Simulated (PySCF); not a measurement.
# C2H10AlBO: results and run times by method

C2H10AlBO has 15 atoms, and is taken here as neutral and with spin multiplicity 1. An NMR calculation at the B3LYP/pcSseg-1 level (142 basis functions) took 9.3 s in PySCF, on 1 thread of an Arm Neoverse V2.

Neighbour distances include: Al–O 1.92 Å, Al–B 2.24 Å, C–O 1.41 to 1.46 Å, B–C 1.62 Å. NMR calculations, computed with PySCF 2.14.0 (with in-house routines). Settings: pcSseg-1 (142 functions); density fitting. Each one ran with 1 thread of an Arm Neoverse V2.

| Method | Mean C shielding (ppm) | Mean H shielding (ppm) | HOMO–LUMO gap (eV) | Wall time |
| --- | --- | --- | --- | --- |
| BP86 | 105.8 | 27.76 | 5.23 | 16 s |
| PBE | 106.2 | 27.68 | 5.12 | 16 s |
| B3LYP | 106.9 | 28.03 | 6.81 | 9.3 s |

With matching settings and hardware, B3LYP took about 0.60 times as long as PBE. A ratio under one can come from fewer iterations or a quieter host.

Times are wall-clock times, each measured once on a shared host, where other jobs can slow it. Results belong to these settings; their convergence is not shown here.
